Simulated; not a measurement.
# C4H4BCl: results and run times by method

C4H4BCl (SMILES ClB1C=CC=C1) has 10 atoms, and is taken here as neutral and with spin multiplicity 3, which need not be its ground state. A run at the CCSD(T)/def2-SVP level (108 basis functions) took 51 s, on 2 threads of an AMD EPYC 7R43 (Zen 3). Every run below took under a minute.

Neighbour distances: B–Cl 1.77 Å, C–C 1.40 to 1.45 Å, B–C 1.55 Å, C–H 1.10 Å. Single points, run with an electronic-structure code. Settings: unrestricted. Hardware for each run: 2 threads of an AMD EPYC 7R43 (Zen 3).

| Method | Basis | Energy (hartree) | Correlation energy (hartree) | Wall time | Notes |
| --- | --- | --- | --- | --- | --- |
| MP2 | def2-TZVPP (253 functions) | −638.91116 | −0.87145 | 23 s | 10 frozen orbitals |
| CCSD(T) | def2-SVP (108 functions) | −638.46929 | −0.77789 | 51 s | 10 frozen orbitals |

No ratio is drawn from the two times, since the runs differ in settings.

The CCSD(T)/def2-SVP run was launched with `dft run input.yaml --threads 2 --pin off --max-ram 5220MiB --events-out events.jsonl --progress --plain --runs-dir runs`.

Times are wall-clock times, each measured once on a shared host, where other jobs can slow it. The times of the program are those of a development build of December 2026. Unless noted, its times include a search for a lower state from other starts. The results hold for the settings shown, and need not be converged.
